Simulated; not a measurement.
# MgAlPNH2 at 2 levels of theory: results, times and hardware

MgAlPNH2 has 6 atoms, and is taken here with a charge of +1 and with spin multiplicity 1. A run at the r²SCAN-D4/def2-SVP level (78 basis functions) needed 7.6 s, on 1 thread of an AMD EPYC (Zen 3). Every run below took under ten seconds.

Neighbour distances: Mg–P 2.50 Å, P–N 1.52 Å, Al–N 1.83 Å, Al–H 1.53 to 1.54 Å. Single points, run with an electronic-structure code. Each one ran with 1 thread of an AMD EPYC (Zen 3).
- r²SCAN-D4 (def2-SVP, 78 functions; no search from other starts): 7.6 s; energy −839.13576 hartree
- HF (STO-3G, 34 functions): 1.1 s; energy −827.79483 hartree

No cost ratio is given, since the runs differ in settings. A busy host probably lengthened the run of r²SCAN-D4/def2-SVP.

The r²SCAN-D4/def2-SVP run was launched with `dft run input.yaml --threads 1 --pin off --max-ram 2610MiB --events-out events.jsonl --progress --plain --runs-dir runs`.

Times are wall-clock times, each measured once on a shared host, where other jobs can slow it. The times of the program are those of a development build of December 2026. Unless noted, its times include a search for a lower state from other starts. The results hold for the settings shown, and need not be converged.
